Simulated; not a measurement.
# What PBE and CCSD(T) cost for C4Ru

C4Ru has 5 atoms, and is taken here as neutral and with spin multiplicity 1. A run at the CCSD(T)/def2-TZVPP level (180 basis functions) took 78 s, on 4 threads of an Arm Neoverse V1, building on an earlier run. Every run below took under five minutes.

Neighbour distances: Ru–C 1.81 to 2.07 Å, C–C 1.39 to 1.57 Å. Single points, run with an electronic-structure code. Settings: no search from other starts. Hardware for each run: 4 threads of an Arm Neoverse V1.

| Method | Basis | Energy (hartree) | Correlation energy (hartree) | HOMO–LUMO gap (eV) | Dipole (D) | Wall time | Notes |
| --- | --- | --- | --- | --- | --- | --- | --- |
| BLYP-D4 | def2-TZVP (164 functions) | −247.06626 | – | 0.84 | – | 1.6 s | core potential; started from an earlier run |
| PBE-D4 | def2-TZVP (164 functions) | −246.97001 | – | 0.85 | – | 1.4 s | core potential; started from an earlier run |
| r²SCAN-D4 | def2-TZVP (164 functions) | −247.06138 | – | 1.16 | 3.73 | 3.4 s | core potential; started from an earlier run; also forces |
| HF | STO-3G (47 functions) | −4546.92018 | – | 10.07 | – | 0.30 s |  |
| LC-ωPBE | def2-TZVP (164 functions) | −246.93052 | – | 7.88 | – | 2.9 s | core potential; started from an earlier run |
| PBE0-D4 | def2-TZVP (164 functions) | −246.89290 | – | 2.99 | – | 1.9 s | core potential; started from an earlier run |
| MP2 | def2-TZVP (164 functions) | −246.45345 | −1.18740 | – | – | 2.3 s | 4 frozen orbitals; core potential; started from an earlier run |
| RPA@PBE | def2-TZVP (164 functions) | −246.83710 | −1.66287 | – | – | 3.3 s | 4 frozen orbitals; core potential; started from an earlier run |
| CCSD(T) | def2-TZVPP (180 functions) | −246.58232 | −1.31193 | – | – | 78 s | 4 frozen orbitals; core potential; started from an earlier run |

No ratio to PBE-D4/def2-TZVP is drawn for the higher levels, because of different settings or a start from an earlier run. The T1 diagnostic reaches 0.051, so coupled cluster is less dependable here than usual.

The CCSD(T)/def2-TZVPP run was launched with `dft run in.yaml --threads 4 --pin off --events-out ev --progress --plain --max-ram 4787MiB`.

Times are wall-clock times, each measured once on a host shared with other jobs, which makes it rough. The program was a development build of December 2026, and later builds may differ in speed. Results belong to these settings; their convergence is not shown here.
